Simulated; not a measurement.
How long does HSE06 take for FeAl47O72?

The system is a supercell of composition FeAl47O72 with a charge of +1 per cell. A run at the HSE06 level (120 atoms, 1×1×1 shifted k mesh) needed 1.7 min, on one NVIDIA GB300 GPU and 8 threads of an Arm Neoverse V2. Every run below took under five minutes.

Cell: 120 atoms, edges of 9.548, 9.548 and 13.014 Å, angles of 90°, 90° and 120°, 8.56 Å³ per atom. Single point with forces, populations and analysis of states, computed with an electronic-structure code. Settings: plane waves to 420 eV with PAW; a 1×1×1 shifted k mesh; no spin polarisation; symmetry off. HSE06 took 1.7 min on one NVIDIA GB300 GPU and 8 threads of an Arm Neoverse V2. Result: gap 2.21 eV, largest force 0.392 eV/Å.

Starting cell: 120 atoms, edges of 9.548, 9.548 and 13.014 Å, angles of 90°, 90° and 120°, 8.56 Å³ per atom. Its atoms' positions may differ from those above. Relaxation of the atoms, computed with an electronic-structure code. Further output: populations. Settings: plane waves to 420 eV with PAW; a 1×1×1 shifted k mesh; no spin polarisation; symmetry off. PBEsol took 13 s on one NVIDIA GB300 GPU and 8 threads of an Arm Neoverse V2. Result: no gap.

The HSE06 run was launched with:
    dft run in.yaml --threads 8 --pin off --max-ram 118750MiB --runs-dir r --events-out ev --progress --plain --backend cuda --devices 0,

Times are wall-clock times, each measured once on a host shared with other jobs, which makes it rough. Other jobs may have used the GPU too. The program was a development build of December 2026, and later builds may differ in speed. Gaps lie between the cell's highest filled and lowest empty level on the k mesh. The 1×1×1 mesh is coarse, and a denser one would cost more. Results belong to these settings; their convergence is not shown here.
